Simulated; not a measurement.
# Timings for CdO2: PBE, PBE0 and more

CdO2 has 3 atoms, and is taken here as neutral and with spin multiplicity 3, which need not be its ground state. A run at the PBE0-D4/def2-TZVPD level (120 basis functions) took 2.4 s, on 4 threads of an Arm Neoverse V2. Every run below took under ten seconds.

Neighbour distances: Cd–O 2.61 Å, O–O 1.34 Å. Single points, computed with an electronic-structure code. Settings: def2-TZVPD (120 functions); unrestricted; no search from other starts; core potential. Hardware for each run: 4 threads of an Arm Neoverse V2.

| Method | Energy (hartree) | Wall time | Notes |
| --- | --- | --- | --- |
| PBE-D4 | −318.01166 | 1.1 s | started from an earlier run |
| r²SCAN-D4 | −318.12925 | 2.3 s | started from an earlier run |
| PBE0-D4 | −317.97012 | 2.4 s |  |

No ratio to PBE-D4 is drawn for r²SCAN-D4 or PBE0-D4, because of different settings or a start from an earlier run.

The PBE0-D4 run was launched with `dft run in.yaml --threads 4 --pin off --events-out ev --progress --plain --max-ram 3916MiB`.

Times are wall-clock times, each measured once on a host shared with other jobs, which makes it rough. The times of the program are those of a development build of December 2026. The results hold for the settings shown, and need not be converged.
